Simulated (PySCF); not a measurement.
What ωB97X-D and PBE0 cost for C4H6Cl4N2Si

C4H6Cl4N2Si has 17 atoms, and is taken here as neutral and with spin multiplicity 1. An NMR calculation at the PBE0/pcSseg-1 level (252 basis functions) took 36 s in PySCF, on 2 threads of an Intel Xeon 6975P-C (Granite Rapids). Every run below took under a minute.

Neighbour distances include: Si–Cl 2.11 to 2.16 Å, Si–N 2.05 Å, C–N 1.15 Å, C–C 1.44 Å. NMR calculations, computed with PySCF 2.14.0 (with in-house routines). Settings: pcSseg-1 (252 functions); density fitting. Hardware for each run: 2 threads of an Intel Xeon 6975P-C (Granite Rapids).

Method   Mean C shielding (ppm)  Mean H shielding (ppm)  HOMO–LUMO gap (eV)  Wall time  Notes
PBE0     126.9                   29.08                   6.20                36 s       also field gradients and fields on a grid
ωB97X-D  126.2                   29.21                   9.87                34 s

No ratio is drawn from the two times, since the runs differ in settings.

Each time is the wall time of a single run on a shared host, where other jobs can slow it. The results hold for the settings shown, and need not be converged.
